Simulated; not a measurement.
# What ωB97X and PBE0 cost for C3H12BN

C3H12BN has 17 atoms, and is taken here with a charge of +1 and with spin multiplicity 2. A run at the PBE0/def2-SVPD level (196 basis functions) finished in 26 s, on 2 threads of an Arm Neoverse V2. Every run below took under five minutes.

Neighbour distances include: C–N 1.46 Å, B–N 1.66 Å, B–C 1.62 Å, N–H 1.02 Å. Single point, computed with an electronic-structure code. Settings: def2-SVPD (196 functions); unrestricted. PBE0 took 26 s on 2 threads of an Arm Neoverse V2. Result: energy −200.43324 hartree.

Another geometry was used too. Neighbour distances include: C–N 1.47 Å, B–N 1.65 Å, B–C 1.61 Å, N–H 1.02 Å. Single point with forces, run with an electronic-structure code. Settings: x2c-TZVPPall (323 functions); restricted open-shell. ωB97X took 2.4 min on 4 threads of an Arm Neoverse N1. Result: energy −200.91803 hartree.

The PBE0/def2-SVPD run was launched with `dft run input.yaml --threads 2 --pin off --max-ram 6090MiB --events-out events.jsonl --progress --plain --runs-dir runs`.

Times are wall-clock times, each measured once on a shared host, where other jobs can slow it. The program was a development build of December 2026, and later builds may differ in speed. Unless noted, its times include a search for a lower state from other starts. Results belong to these settings; their convergence is not shown here.
